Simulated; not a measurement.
# CH3BeSe: results and run times by method

CH3BeSe has 6 atoms, and is taken here with a charge of −1 and with spin multiplicity 1. A run at the r²SCAN-D4/def2-SVPD level (97 basis functions) took 2.9 s, on 1 thread of an Arm Neoverse V1. Every run below took under ten seconds.

Neighbour distances: C–Se 1.78 Å, Be–Se 2.20 Å, C–H 1.13 Å, Be–H 1.33 Å. Single points, computed with an electronic-structure code. Hardware for each run: 1 thread of an Arm Neoverse V1.
- r²SCAN-D4 (def2-SVPD, 97 functions; no search from other starts): 2.9 s; energy −2455.77305 hartree
- HF (STO-3G, 31 functions): 0.20 s; energy −2426.94567 hartree

No ratio is drawn from the two times, since the runs differ in settings.

The r²SCAN-D4/def2-SVPD run was launched with `dft run input.yaml --threads 1 --pin off --max-ram 2610MiB --events-out events.jsonl --progress --plain --runs-dir runs`.

Times are wall-clock times, each measured once on a shared host, where other jobs can slow it. The times of the program are those of a development build of December 2026. Unless noted, its times include a search for a lower state from other starts. The results hold for the settings shown, and need not be converged.
